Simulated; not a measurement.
How long does CCSD(T) take for C3H4BBrN2?

C3H4BBrN2 (SMILES Bn1ccnc1Br) has 11 atoms, and is taken here as neutral and with spin multiplicity 1. A run at the CCSD(T)/def2-SVP level (136 basis functions) finished in 58 s, on 2 threads of an Arm Neoverse V2. Every run below took under a minute.

Neighbour distances include: C–Br 1.88 Å, C–N 1.29 to 1.41 Å, C–C 1.36 Å, B–N 1.43 Å. Single points, run with an electronic-structure code. Each one ran with 2 threads of an Arm Neoverse V2.

Method   Basis                       Energy (hartree)  Correlation energy (hartree)  Wall time  Notes
MP2      def2-TZVPP (290 functions)  −2823.26631       −1.24278                      16 s       15 frozen orbitals
CCSD(T)  def2-SVP (136 functions)    −2822.52249       −1.09491                      58 s       15 frozen orbitals

No cost ratio is given, since the runs differ in settings.

Another geometry was used too. Neighbour distances include: C–Br 1.85 Å, C–N 1.29 to 1.39 Å, C–C 1.35 Å, B–N 1.42 Å. Single point, run with an electronic-structure code. Settings: def2-SVP (136 functions); no search from other starts. r²SCAN-D4 took 3.9 s on 2 threads of an Arm Neoverse V2. Result: energy −2824.58720 hartree, HOMO–LUMO gap 3.54 eV.

The CCSD(T)/def2-SVP run was launched with:
    dft run input.yaml --threads 2 --pin off --max-ram 5220MiB --events-out events.jsonl --progress --plain --runs-dir runs

Times are wall-clock times, each measured once on a shared host, where other jobs can slow it. The program was a development build of December 2026, and later builds may differ in speed. Unless noted, its times include a search for a lower state from other starts. Results belong to these settings; their convergence is not shown here.
